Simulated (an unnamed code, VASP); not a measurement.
# The cost of calculations on GdPd3

The system is a crystal of composition GdPd3. A run at the B3LYP level (4 atoms, 4×4×4 k mesh) finished in 54 s in the unnamed code, on 2 threads of an Intel Xeon Platinum 8488C (Sapphire Rapids).

Cell: 4 atoms, space group Pm-3m, edges of 4.080 Å, angles of 90°, 16.98 Å³ per atom. Single points with forces and stress, computed with the unnamed code. Settings: spin-polarised.

| Method | Basis | k mesh | Gap (eV) | Pressure (GPa) | Net moment (μB) | Wall time | Hardware | Notes |
| --- | --- | --- | --- | --- | --- | --- | --- | --- |
| PBE | PAW, 420 eV | 7×7×7 | none | 6.8 | 7.04 | 7.0 s | 2 threads, Arm Neoverse V1 |  |
| PBEsol | PAW, 420 eV | 7×7×7 | none | −0.8 | 7.05 | 8.1 s | 2 threads, Arm Neoverse V1 |  |
| r²SCAN+rVV10+U | PAW, 500 eV | 8×8×8 | none | 1.8 | 7.05 | 11 s | 4 threads, Arm Neoverse V2 | U = 4 eV on Gd; started from an earlier run; also populations |
| HF | PAW, 420 eV | 4×4×4 | – | 19.0 | 7.09 | 36 s | 2 threads, AMD EPYC 9R45 (Zen 5) |  |
| B3LYP | PAW, 420 eV | 4×4×4 | none | 12.0 | 7.09 | 54 s | 2 threads, Intel Xeon Platinum 8488C (Sapphire Rapids) |  |
| HSE06 | PAW, 420 eV | 4×4×4 | none | 4.6 | 7.09 | 4.5 min | 2 threads, Intel Xeon Platinum 8488C (Sapphire Rapids) | also bands on a path |
| PBE0 | PAW, 420 eV | 4×4×4 | none | 4.8 | 7.09 | 69 s | 2 threads, Intel Xeon 6975P-C (Granite Rapids) |  |

No ratio to PBE is drawn for the higher levels, since the runs differ in hardware and settings.

The starting cell is the same as above. Relaxations of cell and atoms, computed with the unnamed code. Settings: a 7×7×7 k mesh; spin-polarised. Each one ran with 2 threads of an Arm Neoverse V1.

| Method | Basis | Relaxed volume (Å³/atom) | Gap (eV) | Net moment (μB) | Wall time |
| --- | --- | --- | --- | --- | --- |
| BLYP-D3(BJ) | PAW, 420 eV | 16.97 | none | 7.02 | 18 s |
| r²SCAN | PAW, 500 eV | 17.40 | none | 7.07 | 62 s |

No cost ratio is given, since the runs differ in settings.

The cell is the same as at the start above. Single points with populations, run with VASP 6.6.1. Settings: spin-polarised.

| Method | Basis | k mesh | Gap (eV) | Pressure (GPa) | Net moment (μB) | Notes |
| --- | --- | --- | --- | --- | --- | --- |
| PBE | PAW (Gd, Pd), 520 eV | 7×7×7 | none | 6.9 | 7.04 |  |
| r²SCAN | PAW (Gd, Pd), 800 eV | 7×7×7 | none | 4.1 | 7.05 |  |
| r²SCANh | PAW (Gd, Pd), 800 eV | 4×4×4 | none | 4.1 | 7.09 | also fields on a grid |

The B3LYP run was launched with `dft run input.yaml --threads 2 --pin off --max-ram 5632MiB --backend cpu --events-out ev --progress --plain --runs-dir out`.

Times are wall-clock times, each measured once on a host shared with other jobs, which makes it rough. The times of the unnamed code are those of a development build of December 2026. With spin, its times can include a search for a lower state. Some runs may not have reached the lowest state. Results belong to these settings; their convergence is not shown here.
